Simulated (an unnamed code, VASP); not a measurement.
# WBr6: PBE and r²SCAN

The system is a crystal of composition WBr6. A relaxation of cell and atoms at the r²SCAN+rVV10 level (7 atoms, 4×4×4 k mesh) finished in 58 s in the unnamed code, on 4 threads of an Arm Neoverse V1.

Starting cell: 7 atoms, space group Im-3m, edges of 7.357 Å, angles of 109.5°, 43.79 Å³ per atom. Relaxation of cell and atoms, computed with the unnamed code. Further output: fields on a grid. Settings: plane waves to 500 eV with PAW; a 4×4×4 k mesh; no spin polarisation. r²SCAN+rVV10 took 58 s on 4 threads of an Arm Neoverse V1. Result: relaxed volume 40.70 Å³/atom, gap 1.37 eV.

Starting cell: 7 atoms, space group I4/mmm, edges of 7.285 Å, angles of 109.1°, 109.1° and 110.1°, 42.51 Å³ per atom. Relaxation of cell and atoms, run with VASP 6.6.1. Settings: plane waves to 520 eV with PAW (Br, W_sv); a 3×3×3 k mesh; no spin polarisation; PBE. Result: relaxed volume 44.21 Å³/atom, gap 1.20 eV.

The r²SCAN+rVV10 run was launched with `dft run input.yaml --threads 4 --pin off --max-ram 4608MiB --backend cpu --events-out ev --progress --plain --runs-dir out`.

Each time is the wall time of a single run on a shared host, where other jobs can slow it. The times of the unnamed code are those of a development build of December 2026. Gaps are read on the k mesh, which can miss the band edges. Results belong to these settings; their convergence is not shown here.
